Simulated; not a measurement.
# What PBE and CCSD(T) cost for C2H2N2O

C2H2N2O (SMILES c1nnco1) has 7 atoms, and is taken here as neutral and with spin multiplicity 1. A run at the CCSD(T)/def2-TZVPP level (183 basis functions) finished in 21 s, on one NVIDIA H100 GPU and 2 threads of an AMD EPYC 7R13 (Zen 3). Every run below took under five minutes.

Neighbour distances: C–O 1.35 Å, N–N 1.39 Å, C–N 1.28 Å, C–H 1.08 Å. Single points, computed with an electronic-structure code.

| Method | Basis | Energy (hartree) | Correlation energy (hartree) | HOMO–LUMO gap (eV) | Dipole (D) | Wall time | Hardware | Notes |
| --- | --- | --- | --- | --- | --- | --- | --- | --- |
| BLYP-D4 | def2-TZVPP (183 functions) | −262.15787 | – | 4.99 | – | 1.9 s | 2 threads, AMD EPYC 7R13 (Zen 3) |  |
| revPBE-D4 | def2-TZVPP (183 functions) | −262.15436 | – | 5.04 | – | 1.9 s | 2 threads, AMD EPYC 7R13 (Zen 3) |  |
| B97M-V | def2-TZVPP (183 functions) | −262.16471 | – | 5.94 | – | 6.5 s | 2 threads, AMD EPYC 7R13 (Zen 3) |  |
| r²SCAN-D4 | def2-TZVPP (183 functions) | −262.06708 | – | 5.60 | 3.21 | 3.6 s | 2 threads, AMD EPYC 7R13 (Zen 3) | also forces |
| HSE06-D4 | def2-TZVPP (183 functions) | −261.90225 | – | 7.00 | – | 2.5 s | 2 threads, AMD EPYC 7R13 (Zen 3) |  |
| PBE0-D4 | def2-TZVPP (183 functions) | −261.91486 | – | 7.79 | – | 2.2 s | 2 threads, AMD EPYC 7R13 (Zen 3) |  |
| r²SCAN0-D4 | def2-TZVPP (183 functions) | −262.02383 | – | 8.19 | – | 3.5 s | 2 threads, AMD EPYC 7R13 (Zen 3) |  |
| PBE-QIDH | def2-TZVPP (183 functions) | −261.86500 | – | – | – | 5.0 s | 2 threads, AMD EPYC 7R13 (Zen 3) | 5 frozen orbitals |
| RPA@PBE | def2-TZVPP (183 functions) | −262.08152 | −1.41836 | – | – | 3.8 s | 2 threads, AMD EPYC 7R13 (Zen 3) | 5 frozen orbitals |
| CCSD(T) | def2-SVP (80 functions) | −261.20838 | −0.80343 | – | – | 3.5 s | 2 threads, AMD EPYC 7R13 (Zen 3) | 5 frozen orbitals |
| CCSD(T) | def2-TZVPP (183 functions) | −261.69936 | −0.98315 | – | – | 21 s | 1 × NVIDIA H100 + 2 threads, AMD EPYC 7R13 (Zen 3) | 5 frozen orbitals |

On like hardware and at like settings, PBE0-D4/def2-TZVPP took about 0.34 times as long as B97M-V/def2-TZVPP, and PBE-QIDH/def2-TZVPP about 0.76 times. A ratio under one can come from fewer iterations or a quieter host. No ratio to B97M-V/def2-TZVPP is drawn for RPA@PBE/def2-TZVPP, CCSD(T)/def2-SVP or CCSD(T)/def2-TZVPP, because of different hardware or settings or possibly different loads on the hosts. A busy host probably lengthened the run of CCSD(T)/def2-TZVPP.

Neighbour distances at the start: C–O 1.36 Å, N–N 1.40 Å, C–N 1.30 Å, C–H 1.10 Å. Geometry optimisations, computed with an electronic-structure code.

| Method | Basis | Energy (hartree) | Dipole (D) | Wall time | Hardware | Notes |
| --- | --- | --- | --- | --- | --- | --- |
| PBE-D4 | def2-SVP (80 functions) | −261.62091 | 3.07 | 6.0 s | 2 threads, Arm Neoverse V1 |  |
| r²SCAN-D4 | def2-TZVPP (183 functions) | −262.06744 | 3.19 | 12 s | 4 threads, Intel Xeon 6975P-C (Granite Rapids) |  |
| B3LYP-D4 | def2-TZVPP (183 functions) | −262.20933 | 3.17 | 11 s | 4 threads, Intel Xeon 6975P-C (Granite Rapids) |  |
| B2PLYP | def2-TZVPP (183 functions) | −262.01100 | – | 3.4 min | 4 threads, Intel Xeon at 2.5 GHz (Skylake/Cascade Lake) | 5 frozen orbitals |

No ratio to PBE-D4/def2-SVP is drawn for r²SCAN-D4/def2-TZVPP, B3LYP-D4/def2-TZVPP or B2PLYP/def2-TZVPP, since the runs differ in hardware and settings.

Neighbour distances at the start: C–O 1.35 Å, N–N 1.39 Å, C–N 1.28 Å, C–H 1.08 Å. Geometry optimisation, run with an electronic-structure code. Settings: def2-TZVPP (183 functions). MP2 (5 frozen orbitals) took 56 s on 2 threads of an Arm Neoverse V1. Result: energy −261.64947 hartree, correlation energy −0.93633 hartree.

The CCSD(T)/def2-TZVPP run was launched with `dft run in.yaml --threads 2 --pin off --events-out ev --progress --plain --max-ram 32768MiB --backend cuda --devices 0, --max-vram 18GiB`.

Each time is the wall time of a single run on a shared host, where other jobs can slow it. Other jobs may have used the GPU too. The program was a development build of December 2026, and later builds may differ in speed. Unless noted, its times include a search for a lower state from other starts. Results belong to these settings; their convergence is not shown here.
